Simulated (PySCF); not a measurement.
C6H6: results and run times by method

C6H6 (SMILES C=C=CC#CC) has 12 atoms, and is taken here as neutral and with spin multiplicity 1. A TDDFT calculation at the PBE0/def2-SVPD level (168 basis functions) finished in 17 s in PySCF, on 1 thread of an AMD EPYC 7B13 (Zen 3). Every run below took under a minute.

Neighbour distances: C–C 1.20 to 1.45 Å, C–H 1.08 to 1.09 Å. TDDFT calculations with polarisability, computed with PySCF 2.14.0 (with in-house routines). Settings: density fitting. Hardware for each run: 1 thread of an AMD EPYC 7B13 (Zen 3).

Method   Basis                      Lowest singlet excitation (eV)  HOMO–LUMO gap (eV)  Wall time  Notes
PBE0     def2-SVPD (168 functions)  5.19                            6.18                17 s       6 singlets and 2 triplets; also fields on a grid
ωB97X-D  6-31G-J (96 functions)     5.65                            9.86                6.0 s      1 singlet and 5 triplets

No ratio is drawn from the two times, since the runs differ in settings.

Each time is the wall time of a single run on a host shared with other jobs, which makes it rough. Results belong to these settings; their convergence is not shown here.
